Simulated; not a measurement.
# InAlSnSiH2: results and run times by method

InAlSnSiH2 has 6 atoms, and is taken here with a charge of +1 and with spin multiplicity 2. A run at the r²SCAN-D4/def2-SVP level (98 basis functions) needed 4.5 s, on 2 threads of an Intel Xeon 6975P-C (Granite Rapids).

Neighbour distances include: Sn–Si 2.68 Å, In–Si 3.16 Å, Al–Si 2.45 Å, Sn–H 1.84 Å. Single points, computed with an electronic-structure code. Settings: unrestricted. Hardware for each run: 2 threads of an Intel Xeon 6975P-C (Granite Rapids).

| Method | Basis | Energy (hartree) | Wall time | Notes |
| --- | --- | --- | --- | --- |
| r²SCAN-D4 | def2-SVP (98 functions) | −937.19241 | 4.5 s | no search from other starts; core potential |
| HF | STO-3G (74 functions) | −12171.67021 | 21 s |  |

No cost ratio is given, since the runs differ in settings. ⟨S²⟩ of the unrestricted determinant reaches 1.16, against 0.75 for a pure spin state.

The r²SCAN-D4/def2-SVP run was launched with `dft run input.yaml --threads 2 --pin off --max-ram 4350MiB --events-out events.jsonl --progress --plain --runs-dir runs`.

Each time is the wall time of a single run on a host shared with other jobs, which makes it rough. The program was a development build of December 2026, and later builds may differ in speed. Unless noted, its times include a search for a lower state from other starts. Results belong to these settings; their convergence is not shown here.
